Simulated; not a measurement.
# Ba3O3: results and run times by method

Ba3O3 has 6 atoms, and is taken here with a charge of −1 and with spin multiplicity 2. A run at the RPA@PBE/def2-TZVPD level (240 basis functions) finished in 11 s, on 4 threads of an Arm Neoverse V2, building on an earlier run. Every run below took under a minute.

Neighbour distances: Ba–Ba 3.54 to 4.63 Å, Ba–O 2.09 to 2.57 Å. Single points, computed with an electronic-structure code. Settings: def2-TZVPD (240 functions); unrestricted; no search from other starts; core potential; started from an earlier run. Each one ran with 4 threads of an Arm Neoverse V2.

| Method | Energy (hartree) | Correlation energy (hartree) | Wall time | Notes |
| --- | --- | --- | --- | --- |
| BLYP-D4 | −302.40549 | – | 7.0 s |  |
| PBE-D4 | −302.32287 | – | 7.0 s | also forces |
| r²SCAN-D4 | −302.39539 | – | 11 s |  |
| BHLYP-D4 | −302.10236 | – | 11 s |  |
| PBE0-D4 | −302.21992 | – | 9.0 s |  |
| r²SCAN0-D4 | −302.25465 | – | 14 s |  |
| MP2 | −301.50864 | −1.35326 | 5.5 s | 3 frozen orbitals |
| RPA@PBE | −302.08571 | −2.02151 | 11 s | 3 frozen orbitals |

No ratio to PBE-D4 is drawn for the higher levels, since the runs differ in settings. The highest filled level lies above zero in at least one run, where the extra charge is then held only by the finite basis.

The RPA@PBE run was launched with `dft run in.yaml --threads 4 --pin off --events-out ev --progress --plain --max-ram 4787MiB`.

Each time is the wall time of a single run on a shared host, where other jobs can slow it. The times of the program are those of a development build of December 2026. The results hold for the settings shown, and need not be converged.
